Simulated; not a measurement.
# C4H22B18Fe: results and run times by method

C4H22B18Fe has 45 atoms, and is taken here with a charge of −2 and with spin multiplicity 3, which need not be its ground state. A run at the RPA@PBE/def2-SVP level (449 basis functions) finished in 13 s, on one NVIDIA H100 GPU and 2 threads of an AMD EPYC 7R13 (Zen 3), building on an earlier run. Every run below took under a minute.

Neighbour distances include: Fe–C 2.14 to 2.27 Å, Fe–B 2.15 to 2.20 Å, C–C 1.56 Å, B–C 1.68 to 1.75 Å. Single points, computed with an electronic-structure code. Settings: unrestricted; no search from other starts. Hardware for each run: one NVIDIA H100 GPU and 2 threads of an AMD EPYC 7R13 (Zen 3).

| Method | Basis | Energy (hartree) | Correlation energy (hartree) | Wall time | Notes |
| --- | --- | --- | --- | --- | --- |
| PBE-D4 | def2-TZVP (859 functions) | −1876.20696 | – | 12 s | density fitting; started from an earlier run |
| revPBE-D4 | def2-TZVP (859 functions) | −1877.26730 | – | 14 s | density fitting; started from an earlier run |
| r²SCAN-D4 | def2-TZVP (859 functions) | −1876.94156 | – | 22 s | density fitting; started from an earlier run |
| HF | STO-3G (150 functions) | −1849.94314 | – | 5.5 s |  |
| BHLYP-D4 | def2-TZVP (859 functions) | −1876.87374 | – | 37 s | density fitting; started from an earlier run |
| PBE0-D4 | def2-TZVP (859 functions) | −1876.34517 | – | 22 s | density fitting; started from an earlier run |
| MP2 | def2-SVP (449 functions) | −1873.25502 | −2.81243 | 14 s | 27 frozen orbitals; started from an earlier run |
| RPA@PBE | def2-SVP (449 functions) | −1874.72651 | −4.54030 | 13 s | 27 frozen orbitals; started from an earlier run |

No ratio to PBE-D4/def2-TZVP is drawn for the higher levels, because of different settings or a start from an earlier run. The highest filled level lies above zero in at least one run, where the extra charge is then held only by the finite basis. ⟨S²⟩ of the unrestricted determinant reaches 2.84, against 2.00 for a pure spin state.

The RPA@PBE/def2-SVP run was launched with `dft run in.yaml --threads 2 --pin off --events-out ev --progress --plain --max-ram 22528MiB --backend cuda --devices 0, --max-vram 18GiB`.

Times are wall-clock times, each measured once on a host shared with other jobs, which makes it rough. Other jobs may have used the GPU too. The program was a development build of December 2026, and later builds may differ in speed. The results hold for the settings shown, and need not be converged.
